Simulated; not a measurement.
# The cost of calculations on C2H6Al

C2H6Al has 9 atoms, and is taken here with a charge of +1 and with spin multiplicity 1. A run at the CCSD(T)/def2-TZVPP level (188 basis functions) took 8.5 s, on 2 threads of an AMD EPYC 9R45 (Zen 5). Every run below took under ten seconds.

Neighbour distances: Al–C 1.92 Å, C–C 1.54 Å, Al–H 1.56 Å, C–H 1.09 to 1.10 Å. Single points, computed with an electronic-structure code. Settings: def2-TZVPP (188 functions). Each run used 2 threads of an AMD EPYC 9R45 (Zen 5).
- PBE-D4: 0.70 s; energy −321.74001 hartree
- r²SCAN-D4: 1.2 s; energy −321.90886 hartree
- B3LYP-D4: 1.0 s; energy −322.02872 hartree
- PBE0-D4: 1.0 s; energy −321.77809 hartree, HOMO–LUMO gap 6.55 eV
- ωB97M-V: 2.6 s; energy −321.92131 hartree
- CCSD(T) (7 frozen orbitals): 8.5 s; energy −321.37362 hartree, correlation energy −0.46235 hartree

On like hardware and at like settings, ωB97M-V took about 2.1 times as long as r²SCAN-D4, and CCSD(T) about 6.8 times.

The CCSD(T) run was launched with `dft run in.yaml --threads 2 --pin off --events-out ev --progress --plain --max-ram 4352MiB`.

Times are wall-clock times, each measured once on a host shared with other jobs, which makes it rough. The program was a development build of December 2026, and later builds may differ in speed. Unless noted, its times include a search for a lower state from other starts. The results hold for the settings shown, and need not be converged.
